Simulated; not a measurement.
What PBE and HSE06 cost for NbGa63O96

The system is a supercell of composition NbGa63O96. A run at the HSE06 level (160 atoms, 1×1×1 k mesh) took 48 s, on one NVIDIA H100 GPU and 4 threads of an AMD EPYC 7R13 (Zen 3), building on an earlier run. Every run below took under a minute.

Cell: 160 atoms, edges of 12.456, 12.333 and 11.754 Å, angles of 90°, 103.7° and 90°, 10.96 Å³ per atom. Single points with forces, run with an electronic-structure code. Settings: no spin polarisation. Each run used one NVIDIA H100 GPU and 4 threads of an AMD EPYC 7R13 (Zen 3).

Method  Basis                         k mesh         Gap (eV)  Largest force (eV/Å)  Wall time  Notes
PBE     PAW (an earlier set), 420 eV  2×2×2 shifted  0.12      0.363                 32 s       started from an earlier run; also populations and analysis of states
r²SCAN  PAW (an earlier set), 500 eV  1×1×1          0.33      0.242                 3.9 s
HSE06   PAW (an earlier set), 420 eV  1×1×1          0.51      0.420                 48 s       started from an earlier run; also populations and analysis of states

No ratio to PBE is drawn for r²SCAN or HSE06, since the runs differ in settings. At one k point in this cell, the results of HSE06 may be off.

Times are wall-clock times, each measured once on a shared host, where other jobs can slow it. Other jobs may have used the GPU too. The program was a development build of December 2026, and later builds may differ in speed. Gaps lie between the cell's highest filled and lowest empty level on the k mesh. The results hold for the settings shown, and need not be converged.
